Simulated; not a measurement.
# LiBSiH4 at 6 levels of theory: results, times and hardware

LiBSiH4 has 7 atoms, and is taken here as neutral and with spin multiplicity 1. A run at the CCSD(T)/def2-TZVPP level (148 basis functions) took 11 s, on 2 threads of an Arm Neoverse V1. Every run below took under a minute.

Neighbour distances include: B–Si 1.86 Å, Li–Si 2.69 Å, Li–B 2.15 Å, Si–H 1.49 Å. Single points, computed with an electronic-structure code. Settings: def2-TZVPP (148 functions). Each one ran with 2 threads of an Arm Neoverse V1.

| Method | Energy (hartree) | Correlation energy (hartree) | HOMO–LUMO gap (eV) | Wall time | Notes |
| --- | --- | --- | --- | --- | --- |
| PBE-D4 | −324.02898 | – | – | 1.7 s |  |
| r²SCAN-D4 | −324.19724 | – | – | 3.3 s |  |
| B3LYP-D4 | −324.29290 | – | – | 1.9 s |  |
| PBE0-D4 | −324.06907 | – | 3.96 | 1.8 s |  |
| ωB97M-V | −324.18874 | – | – | 7.5 s |  |
| CCSD(T) | −323.70945 | −0.34715 | – | 11 s | 6 frozen orbitals |

At the same numerical settings on the same kind of machine, r²SCAN-D4 took about 2.0 times as long as PBE-D4, ωB97M-V about 4.5 times and CCSD(T) about 6.6 times.

The CCSD(T) run was launched with `dft run in.yaml --threads 2 --pin off --events-out ev --progress --plain --max-ram 4352MiB`.

Each time is the wall time of a single run on a host shared with other jobs, which makes it rough. The times of the program are those of a development build of December 2026. Unless noted, its times include a search for a lower state from other starts. The results hold for the settings shown, and need not be converged.
